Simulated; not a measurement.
CHAlSeSn at 2 levels of theory: results, times and hardware

CHAlSeSn has 5 atoms, and is taken here as neutral and with spin multiplicity 3, which need not be its ground state. A run at the PBE0/def2-TZVPD level (202 basis functions) took 59 s, on 1 thread of an Arm Neoverse V1.

Neighbour distances: Sn–C 2.04 Å, Al–Se 2.17 Å, Al–C 1.91 Å, C–H 1.11 Å. Single point, run with an electronic-structure code. Settings: def2-TZVPD (202 functions); unrestricted; core potential. PBE0 took 59 s on 1 thread of an Arm Neoverse V1. Result: energy −2896.52656 hartree.

Another geometry was used too. Neighbour distances: Sn–C 2.05 Å, Al–Se 2.19 Å, Al–C 1.96 Å, C–H 1.11 Å. Single point, computed with an electronic-structure code. Settings: def2-SVP (95 functions); unrestricted; no search from other starts; core potential. r²SCAN-D4 took 9.9 s on 1 thread of an Arm Neoverse V1. Result: energy −2896.56429 hartree.

The PBE0/def2-TZVPD run was launched with:
    dft run input.yaml --threads 1 --pin off --max-ram 2610MiB --events-out events.jsonl --progress --plain --runs-dir runs

Each time is the wall time of a single run on a host shared with other jobs, which makes it rough. The program was a development build of December 2026, and later builds may differ in speed. Unless noted, its times include a search for a lower state from other starts. Results belong to these settings; their convergence is not shown here.
